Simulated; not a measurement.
# The cost of calculations on C2H9BGeSi

C2H9BGeSi (SMILES B[SiH]([GeH3])C=C) has 14 atoms, and is taken here as neutral and with spin multiplicity 1. A run at the CCSD(T)/def2-SVP level (137 basis functions) needed 11 s, on 2 threads of an Intel Xeon 6975P-C (Granite Rapids). Every run below took under a minute.

Neighbour distances include: Ge–Si 2.41 Å, Si–C 1.87 Å, B–Si 1.98 Å, C–C 1.34 Å. Single points, computed with an electronic-structure code. Each run used 2 threads of an Intel Xeon 6975P-C (Granite Rapids).
- MP2 (def2-TZVPP, 309 functions; 17 frozen orbitals): 8.1 s; energy −2470.76202 hartree, correlation energy −0.81189 hartree
- CCSD(T) (def2-SVP, 137 functions; 17 frozen orbitals): 11 s; energy −2470.24398 hartree, correlation energy −0.77459 hartree

No ratio is drawn from the two times, since the runs differ in settings.

Another geometry was used too. Neighbour distances include: Ge–Si 2.38 Å, Si–C 1.89 Å, B–Si 1.94 Å, C–C 1.32 Å. Single point, run with an electronic-structure code. Settings: def2-SVP (137 functions); no search from other starts. r²SCAN-D4 took 1.5 s on 2 threads of an Intel Xeon 6975P-C (Granite Rapids). Result: energy −2472.36409 hartree, HOMO–LUMO gap 3.59 eV.

The CCSD(T)/def2-SVP run was launched with `dft run input.yaml --threads 2 --pin off --max-ram 5220MiB --events-out events.jsonl --progress --plain --runs-dir runs`.

Times are wall-clock times, each measured once on a shared host, where other jobs can slow it. The times of the program are those of a development build of December 2026. Unless noted, its times include a search for a lower state from other starts. Results belong to these settings; their convergence is not shown here.
